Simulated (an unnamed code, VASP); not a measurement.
# CsGdO2: results and run times by method

The system is a crystal of composition CsGdO2.

Starting cell: 8 atoms, space group P6_3/mmc, edges of 3.603, 3.603 and 13.744 Å, angles of 90°, 90° and 120°, 19.31 Å³ per atom. Relaxations of cell and atoms, run with the unnamed code. Further output: populations and fields on a grid. Settings: plane waves to 420 eV with PAW; a 9×9×2 k mesh; spin-polarised. Each run used 8 threads of an Arm Neoverse V2.
- PBE: 19 s; relaxed volume 19.44 Å³/atom, gap 2.54 eV, net moment 14.00 μB
- PBEsol: 45 s; relaxed volume 18.50 Å³/atom, gap 2.37 eV, net moment 14.00 μB

Another cell: 8 atoms, space group P6_3/mmc, edges of 3.591, 3.588 and 13.691 Å, angles of 90°, 90° and 120°, 19.10 Å³ per atom. Single point with forces, stress and populations, run with VASP 6.6.1. Settings: plane waves to 800 eV with PAW (Cs_sv, Gd, O); a 6×6×2 shifted k mesh; spin-polarised; r²SCAN. Result: gap 3.19 eV, pressure 0.1 GPa, net moment 14.00 μB.

r²SCAN includes a first step with PBE.

Each step of the r²SCAN run was launched with `mpirun -np 1 vasp_std > vasp.out`.

Times are wall-clock times, each measured once on a host shared with other jobs, which makes it rough. The unnamed code was a development build of December 2026, and later builds may differ in speed. Gaps are read on the k mesh, which can miss the band edges. Some runs may not have reached the lowest state. Results belong to these settings; their convergence is not shown here.
